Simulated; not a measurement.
# Timings for WMo: PBE, r²SCAN and more

The system is a crystal of composition WMo. A run at the r²SCAN level (2 atoms, 18×18×18 k mesh) finished in 2.1 min, on 1 thread of an Intel Xeon at 2.5 GHz (Skylake/Cascade Lake).

Cell: 2 atoms, space group Pm-3m, edges of 3.172 Å, angles of 90°, 15.95 Å³ per atom. Single points with forces, stress, bands on a path, DOS, Bader charges, populations and fields on a grid, run with an electronic-structure code. Settings: an 18×18×18 k mesh; no spin polarisation. Each run used 1 thread of an Intel Xeon at 2.5 GHz (Skylake/Cascade Lake).

| Method | Basis | Gap (eV) | Pressure (GPa) | Wall time |
| --- | --- | --- | --- | --- |
| PBE | PAW, 420 eV | none | 0.0 | 97 s |
| PBEsol | PAW, 420 eV | none | −8.2 | 84 s |
| r²SCAN | PAW, 500 eV | none | −3.4 | 2.1 min |

No ratio to PBE is drawn for r²SCAN, since the runs differ in settings.

Starting cell: 6 atoms, space group Pm-3m, edges of 4.468, 4.468 and 5.472 Å, angles of 90°, 90° and 120°, 15.77 Å³ per atom. Relaxation of cell and atoms, run with an electronic-structure code. Settings: plane waves to 500 eV with PAW; a 12×12×8 k mesh; no spin polarisation. r²SCAN took 6.6 min on 1 thread of an Intel Xeon at 2.5 GHz (Skylake/Cascade Lake). Result: relaxed volume 15.76 Å³/atom, no gap.

The r²SCAN (single point) run was launched with `dft run input.yaml --threads 1 --pin off --max-ram 2560MiB --backend cpu --events-out ev --progress --plain --runs-dir out`.

Each time is the wall time of a single run on a shared host, where other jobs can slow it. The program was a development build of December 2026, and later builds may differ in speed. The results hold for the settings shown, and need not be converged.
